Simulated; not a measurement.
# BGeNF2: results and run times by method

BGeNF2 (SMILES N#[B-][Ge+]([F])[F]) has 5 atoms, and is taken here as neutral and with spin multiplicity 1. A run at the r²SCAN-D4/def2-SVP level (88 basis functions) took 1.3 s, on 1 thread of an Intel Xeon 6975P-C (Granite Rapids). Every run below took under ten seconds.

Neighbour distances: Ge–F 1.79 Å, B–Ge 2.15 Å, B–N 1.22 Å. Single points, run with an electronic-structure code. Each run used 1 thread of an Intel Xeon 6975P-C (Granite Rapids).
- r²SCAN-D4 (def2-SVP, 88 functions; no search from other starts): 1.3 s; energy −2355.59162 hartree, HOMO–LUMO gap 0.59 eV
- HF (STO-3G, 38 functions): 0.30 s; energy −2325.75994 hartree

No ratio is drawn from the two times, since the runs differ in settings.

The r²SCAN-D4/def2-SVP run was launched with `dft run input.yaml --threads 1 --pin off --max-ram 2610MiB --events-out events.jsonl --progress --plain --runs-dir runs`.

Times are wall-clock times, each measured once on a host shared with other jobs, which makes it rough. The program was a development build of December 2026, and later builds may differ in speed. Unless noted, its times include a search for a lower state from other starts. Results belong to these settings; their convergence is not shown here.
